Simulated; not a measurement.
The cost of calculations on HSe2

HSe2 has 3 atoms, and is taken here as neutral and with spin multiplicity 6, which need not be its ground state. A run at the CCSD(T)/def2-QZVPP level (208 basis functions) finished in 24 min, on 1 thread of an Arm Neoverse V2.

Neighbour distances: Se–Se 2.74 Å, Se–H 1.47 Å. Single points, computed with an electronic-structure code.

Method   Basis                       Energy (hartree)  Correlation energy (hartree)  Wall time  Hardware                                            Notes
BLYP     def2-QZVPP (208 functions)  −4803.62285       –                             28 s       1 thread, Arm Neoverse V2                           unrestricted
PBE      def2-QZVPP (208 functions)  −4802.82514       –                             29 s       1 thread, Arm Neoverse V2                           unrestricted
B97M-V   def2-QZVPP (208 functions)  −4802.65762       –                             90 s       1 thread, Arm Neoverse V2                           unrestricted
r²SCAN   def2-QZVPP (208 functions)  −4803.51830       –                             46 s       1 thread, Arm Neoverse V2                           unrestricted
HF       def2-QZVPP (208 functions)  −4800.15577       –                             80 s       1 thread, Arm Neoverse V2                           unrestricted
B3LYP    def2-QZVPP (208 functions)  −4803.61228       –                             23 s       1 thread, Arm Neoverse V2                           unrestricted
PBE0     def2-QZVPP (208 functions)  −4802.97216       –                             24 s       1 thread, Arm Neoverse V2                           unrestricted
ωB97M-V  def2-QZVPP (208 functions)  −4803.25600       –                             89 s       1 thread, Arm Neoverse V2                           unrestricted
B2PLYP   def2-QZVPP (208 functions)  −4802.70829       –                             80 s       1 thread, Arm Neoverse V2                           28 frozen orbitals; unrestricted
CCSD(T)  def2-TZVPP (110 functions)  −4800.33901       −0.29340                      7.0 s      1 × NVIDIA H100 + 2 threads, AMD EPYC 7R13 (Zen 3)  28 frozen orbitals; restricted open-shell
CCSD(T)  def2-QZVPP (208 functions)  −4800.46037       −0.31551                      24 min     1 thread, Arm Neoverse V2                           28 frozen orbitals; restricted open-shell

No ratio to PBE/def2-QZVPP is drawn for the higher levels, because of different hardware or settings or searches for a lower state.

The CCSD(T)/def2-QZVPP run was launched with:
    dft run in.yaml --threads 1 --pin off --events-out ev --progress --plain --max-ram 2393MiB

Times are wall-clock times, each measured once on a host shared with other jobs, which makes it rough. Other jobs may have used the GPU too. The times of the program are those of a development build of December 2026. Unless noted, its times include a search for a lower state from other starts. Results belong to these settings; their convergence is not shown here.
